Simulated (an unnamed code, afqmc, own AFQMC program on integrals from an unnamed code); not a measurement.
# The cost of calculations on C2H6CuS

C2H6CuS has 10 atoms, and is taken here as neutral and with spin multiplicity 2. A run at the CCSD(T)/def2-TZVPP level (252 basis functions) took 52 s in the unnamed code, on one NVIDIA H100 GPU and 1 thread of an AMD EPYC 7R13 (Zen 3).

Neighbour distances: Cu–S 2.36 Å, C–S 1.81 Å, C–H 1.10 Å. Single points, computed with the unnamed code. Settings: unrestricted. Each one ran with one NVIDIA H100 GPU and 1 thread of an AMD EPYC 7R13 (Zen 3).

| Method | Basis | Energy (hartree) | Correlation energy (hartree) | Wall time | Notes |
| --- | --- | --- | --- | --- | --- |
| PBE | def2-TZVP (180 functions) | −2118.03083 | – | 3.0 s |  |
| r²SCAN | def2-TZVP (180 functions) | −2118.46572 | – | 3.5 s |  |
| B3LYP | def2-TZVP (180 functions) | −2118.63146 | – | 3.1 s |  |
| PBE0 | def2-TZVP (180 functions) | −2118.07264 | – | 3.8 s |  |
| ωB97M-V | def2-TZVP (180 functions) | −2118.38474 | – | 7.5 s |  |
| B2PLYP | def2-TZVP (180 functions) | −2118.03976 | – | 5.5 s | 16 frozen orbitals |
| MP2 | def2-QZVPP (464 functions) | −2116.88073 | −1.10971 | 13 s | 16 frozen orbitals |
| CCSD(T) | def2-TZVPP (252 functions) | −2116.77660 | −1.06166 | 52 s | 16 frozen orbitals |

No ratio to PBE/def2-TZVP is drawn for the higher levels, because of different settings or searches for a lower state.

The geometry is the same as above. Single point, run with afqmc (an in-house AFQMC program). Settings: def2-SVP (107 functions); unrestricted; 31 correlated electrons; integrals made beforehand. AFQMC/CISD (phaseless, with the CISD trial state; statistical error 0.50 millihartree) result: energy −2116.01892 hartree.

The CCSD(T)/def2-TZVPP run was launched with `dft run in.yaml --threads 1 --pin off --events-out ev --progress --plain --max-ram 16896MiB --backend cuda --devices 0, --max-vram 18GiB`.

Times are wall-clock times, each measured once on a shared host, where other jobs can slow it. Other jobs may have used the GPU too. The times of the unnamed code are those of a development build of December 2026. Unless noted, its times include a search for a lower state from other starts. The results hold for the settings shown, and need not be converged.
